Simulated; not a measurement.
# MnFe2N2 at 3 levels of theory: results, times and hardware

The system is a crystal of composition MnFe2N2. A run at the r²SCAN level (5 atoms, 12×12×6 k mesh) needed 26 s, on 1 thread of an Arm Neoverse V2.

Cell: 5 atoms, space group P-3m1, edges of 2.894, 2.894 and 6.294 Å, angles of 90°, 90° and 120°, 9.13 Å³ per atom. Single points with forces and stress, computed with an electronic-structure code.
- PBE (plane waves to 420 eV with PAW; 12×12×6 mesh; no spin polarisation): 8.1 s on 1 thread of an Arm Neoverse V2; no gap, pressure −8.7 GPa, largest force 0.389 eV/Å
- PBEsol (plane waves to 420 eV with PAW; 11×11×4 mesh; spin-polarised): 3.6 s on 2 threads of an AMD EPYC 9R45 (Zen 5); no gap, pressure −12.4 GPa, largest force 0.385 eV/Å, net moment 2.75 μB
- r²SCAN (plane waves to 500 eV with PAW; 12×12×6 mesh; no spin polarisation): 26 s on 1 thread of an Arm Neoverse V2; no gap, pressure −14.6 GPa, largest force 0.580 eV/Å

No ratio to PBE is drawn for r²SCAN, since the runs differ in settings.

The r²SCAN run was launched with `dft run input.yaml --threads 1 --pin off --max-ram 2560MiB --backend cpu --events-out ev --progress --plain --runs-dir out`.

Times are wall-clock times, each measured once on a shared host, where other jobs can slow it. The times of the program are those of a development build of December 2026. With spin, its times can include a search for a lower state. The results hold for the settings shown, and need not be converged.
